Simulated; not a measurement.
# How long does CCSD(T) take for CH4Cu?

CH4Cu has 6 atoms, and is taken here with a charge of +1 and with spin multiplicity 1. A run at the CCSD(T)/def2-TZVPPD level (172 basis functions) took 22 s, on 2 threads of an Arm Neoverse N1. Every run below took under a minute.

Neighbour distances: Cu–C 2.43 Å, C–H 1.09 to 1.12 Å. Single points, run with an electronic-structure code. Settings: def2-TZVPPD (172 functions). Hardware for each run: 2 threads of an Arm Neoverse N1.

| Method | Energy (hartree) | Correlation energy (hartree) | HOMO–LUMO gap (eV) | Wall time | Notes |
| --- | --- | --- | --- | --- | --- |
| PBE-D4 | −1680.45280 | – | – | 3.3 s |  |
| r²SCAN-D4 | −1680.71529 | – | – | 6.0 s |  |
| B3LYP-D4 | −1680.82304 | – | – | 4.8 s |  |
| PBE0-D4 | −1680.47026 | – | 5.93 | 3.8 s |  |
| ωB97M-V | −1680.64468 | – | – | 14 s |  |
| CCSD(T) | −1679.55903 | −0.64390 | – | 22 s | 10 frozen orbitals |

On like hardware and at like settings, r²SCAN-D4 took about 1.8 times as long as PBE-D4, ωB97M-V about 4.2 times and CCSD(T) about 6.7 times.

The CCSD(T) run was launched with `dft run in.yaml --threads 2 --pin off --events-out ev --progress --plain --max-ram 5222MiB`.

Each time is the wall time of a single run on a shared host, where other jobs can slow it. The program was a development build of December 2026, and later builds may differ in speed. Unless noted, its times include a search for a lower state from other starts. Results belong to these settings; their convergence is not shown here.
